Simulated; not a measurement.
# CuHCl: results and run times by method

CuHCl has 3 atoms, and is taken here with a charge of +1 and with spin multiplicity 1. A run at the CCSD(T)/def2-TZVPPD level (135 basis functions) took 6.0 s, on 2 threads of an Arm Neoverse V1. Every run below took under ten seconds.

Neighbour distances: Cu–Cl 2.24 Å, Cl–H 1.29 Å. Single points, run with an electronic-structure code. Each one ran with 2 threads of an Arm Neoverse V1.

| Method | Basis | Energy (hartree) | Correlation energy (hartree) | Wall time | Notes |
| --- | --- | --- | --- | --- | --- |
| PBE-D4 | def2-TZVPPD (135 functions) | −2100.63134 | – | 1.3 s |  |
| revPBE-D4 | def2-TZVPPD (135 functions) | −2100.88760 | – | 1.3 s |  |
| B97M-V | def2-TZVPPD (135 functions) | −2100.60154 | – | 4.8 s |  |
| r²SCAN-D4 | def2-TZVPPD (135 functions) | −2101.01613 | – | 2.8 s |  |
| B3LYP-D4 | def2-TZVPPD (135 functions) | −2101.13402 | – | 2.0 s |  |
| HSE06-D4 | def2-TZVPPD (135 functions) | −2100.66374 | – | 2.0 s |  |
| ωB97M-V | def2-TZVPPD (135 functions) | −2100.95618 | – | 6.5 s |  |
| B2PLYP | def2-TZVPPD (135 functions) | −2100.66188 | – | 3.4 s | 14 frozen orbitals |
| MP2 | def2-QZVPPD (212 functions) | −2099.58061 | −0.71912 | 5.5 s | 14 frozen orbitals |
| CCSD(T) | def2-TZVPPD (135 functions) | −2099.46399 | −0.65589 | 6.0 s | 14 frozen orbitals |

On like hardware and at like settings, ωB97M-V/def2-TZVPPD took about 5.0 times as long as PBE-D4/def2-TZVPPD, B2PLYP/def2-TZVPPD about 2.6 times and CCSD(T)/def2-TZVPPD about 4.6 times. No ratio to PBE-D4/def2-TZVPPD is drawn for MP2/def2-QZVPPD, since the runs differ in settings.

The CCSD(T)/def2-TZVPPD run was launched with `dft run in.yaml --threads 2 --pin off --events-out ev --progress --plain --max-ram 5222MiB`.

Each time is the wall time of a single run on a host shared with other jobs, which makes it rough. The times of the program are those of a development build of December 2026. Unless noted, its times include a search for a lower state from other starts. Results belong to these settings; their convergence is not shown here.
